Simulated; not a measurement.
# What PBE and PBE-QIDH cost for Cu3Sn3

Cu3Sn3 has 6 atoms, and is taken here with a charge of −1 and with spin multiplicity 3, which need not be its ground state. A run at the PBE-QIDH/def2-SVP level (171 basis functions) finished in 20 s, on 4 threads of an Intel Xeon at 2.6 GHz, building on an earlier run. Every run below took under a minute.

Neighbour distances: Sn–Sn 2.99 Å, Cu–Sn 2.60 to 2.84 Å, Cu–Cu 2.48 Å. Single points, computed with an electronic-structure code. Settings: def2-SVP (171 functions); unrestricted; no search from other starts; core potential. Each run used 4 threads of an Intel Xeon at 2.6 GHz.
- PBE-D4 (started from an earlier run): 14 s; energy −5563.26404 hartree
- PBE0-D4: 15 s; energy −5563.27103 hartree
- PBE-QIDH (39 frozen orbitals; started from an earlier run): 20 s; energy −5561.45703 hartree

No ratio to PBE-D4 is drawn for PBE0-D4 or PBE-QIDH, because of different settings or a start from an earlier run. The highest filled level lies above zero in at least one run, where the extra charge is then held only by the finite basis.

The PBE-QIDH run was launched with `dft run in.yaml --threads 4 --pin off --events-out ev --progress --plain --max-ram 4787MiB`.

Times are wall-clock times, each measured once on a shared host, where other jobs can slow it. The times of the program are those of a development build of December 2026. The results hold for the settings shown, and need not be converged.
